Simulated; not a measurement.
# The cost of calculations on C2H8N2Zn

C2H8N2Zn has 13 atoms, and is taken here as neutral and with spin multiplicity 1. A run at the r²SCAN-D4/def2-SVP level (127 basis functions) took 2.6 s, on 2 threads of an Arm Neoverse V2. Every run below took under ten seconds.

Neighbour distances include: Zn–N 1.87 to 2.40 Å, Zn–C 2.01 Å, N–N 1.44 Å, C–N 1.44 Å. Single points, computed with an electronic-structure code. Each run used 2 threads of an Arm Neoverse V2.
- r²SCAN-D4 (def2-SVP, 127 functions; no search from other starts): 2.6 s; energy −1969.34605 hartree, HOMO–LUMO gap 3.71 eV
- HF (STO-3G, 46 functions): 1.7 s; energy −1944.18385 hartree

No ratio is drawn from the two times, since the runs differ in settings.

The r²SCAN-D4/def2-SVP run was launched with `dft run input.yaml --threads 2 --pin off --max-ram 6090MiB --events-out events.jsonl --progress --plain --runs-dir runs`.

Times are wall-clock times, each measured once on a shared host, where other jobs can slow it. The times of the program are those of a development build of December 2026. Unless noted, its times include a search for a lower state from other starts. Results belong to these settings; their convergence is not shown here.
